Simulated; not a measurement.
# The cost of calculations on YAgHg2

The system is a crystal of composition YAgHg2. A relaxation of cell and atoms at the r²SCAN level (4 atoms, 12×12×12 k mesh) needed 72 s, on 1 thread of an Intel Xeon Platinum 8375C (Ice Lake). Every run below took under five minutes.

Starting cell: 4 atoms, space group Fm-3m, edges of 4.983 Å, angles of 60°, 21.87 Å³ per atom. Relaxations of cell and atoms, computed with an electronic-structure code. Settings: a 12×12×12 k mesh; no spin polarisation.
- PBE (plane waves to 420 eV with PAW): 53 s on 1 thread of an Arm Neoverse V2; relaxed volume 22.38 Å³/atom, no gap
- r²SCAN (plane waves to 500 eV with PAW): 72 s on 1 thread of an Intel Xeon Platinum 8375C (Ice Lake); relaxed volume 21.79 Å³/atom, no gap

No ratio is drawn from the two times, since the runs differ in hardware and settings.

The r²SCAN run was launched with `dft run input.yaml --threads 1 --pin off --max-ram 2560MiB --backend cpu --events-out ev --progress --plain --runs-dir out`.

Times are wall-clock times, each measured once on a shared host, where other jobs can slow it. The program was a development build of December 2026, and later builds may differ in speed. The results hold for the settings shown, and need not be converged.
